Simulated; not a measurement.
# What PBE and CCSDT(Q) cost for AlH3

AlH3 has 4 atoms, and is taken here with a charge of +1 and with spin multiplicity 4, which need not be its ground state. A run at the CCSDT(Q)/cc-pVTZ level (76 basis functions) took 39 s, on 1 thread of an Arm Neoverse V2. Every run below took under a minute.

Neighbour distances: Al–H 1.59 to 1.84 Å. Single points, computed with an electronic-structure code.

| Method | Basis | Energy (hartree) | Correlation energy (hartree) | Wall time | Hardware | Notes |
| --- | --- | --- | --- | --- | --- | --- |
| PBE | cc-pVTZ (76 functions) | −243.52006 | – | 1.1 s | 1 thread, Arm Neoverse V2 | unrestricted |
| r²SCAN | cc-pVTZ (76 functions) | −243.64269 | – | 2.5 s | 1 thread, Arm Neoverse V2 | unrestricted |
| HF | cc-pVTZ (76 functions) | −243.15856 | – | 0.30 s | 1 thread, Arm Neoverse V2 | unrestricted |
| B3LYP | cc-pVTZ (76 functions) | −243.68216 | – | 1.1 s | 1 thread, Arm Neoverse V2 | unrestricted |
| PBE0 | cc-pVTZ (76 functions) | −243.54688 | – | 1.1 s | 1 thread, Arm Neoverse V2 | unrestricted |
| ωB97M-V | cc-pVTZ (76 functions) | −243.61584 | – | 4.6 s | 1 thread, Arm Neoverse V2 | unrestricted |
| B2PLYP | cc-pVTZ (76 functions) | −243.53595 | – | 1.4 s | 1 thread, Arm Neoverse V2 | 5 frozen orbitals; unrestricted |
| RPA@PBE | cc-pVTZ (76 functions) | −243.30144 | −0.15737 | 1.3 s | 1 thread, Arm Neoverse V2 | 5 frozen orbitals; unrestricted |
| CCSD(T) | cc-pVTZ (76 functions) | −243.22167 | −0.06310 | 1.8 s | 1 thread, Arm Neoverse V2 | 5 frozen orbitals; unrestricted |
| CCSD(T) | def2-QZVPP (160 functions) | −243.22916 | −0.06549 | 5.5 s | 1 × NVIDIA H100 + 2 threads, AMD EPYC 7R13 (Zen 3) | 5 frozen orbitals; unrestricted |
| CCSDT | cc-pVDZ (33 functions) | −243.59469 | −0.05515 | 5.5 s | 1 thread, Intel Xeon 6975P-C (Granite Rapids) | 5 frozen orbitals; restricted open-shell; scalar-relativistic; also forces |
| CCSDT(Q) | cc-pVTZ (76 functions) | −243.22214 | −0.06357 | 39 s | 1 thread, Arm Neoverse V2 | 5 frozen orbitals; unrestricted |
| CCSDTQ | aug-cc-pVDZ (54 functions) | −243.20428 | −0.05687 | 10 s | 1 × NVIDIA H100 + 2 threads, AMD EPYC 7R13 (Zen 3) | 5 frozen orbitals; unrestricted |
| full CI | aug-cc-pVDZ (54 functions) | −243.20426 | – | 57 s | 1 × NVIDIA H100 + 2 threads, AMD EPYC 7R13 (Zen 3) | 5 frozen orbitals; restricted open-shell |

No ratio to PBE/cc-pVTZ is drawn for the higher levels, because of different hardware or settings or searches for a lower state. CCSDT(Q)/cc-pVTZ lies 0.47 millihartree below CCSD(T)/cc-pVTZ.

The CCSDT(Q)/cc-pVTZ run was launched with `dft run in.yaml --threads 1 --pin off --events-out ev --progress --plain --max-ram 2393MiB`.

Times are wall-clock times, each measured once on a host shared with other jobs, which makes it rough. Other jobs may have used the GPU too. The times of the program are those of a development build of December 2026. Unless noted, its times include a search for a lower state from other starts. The results hold for the settings shown, and need not be converged.
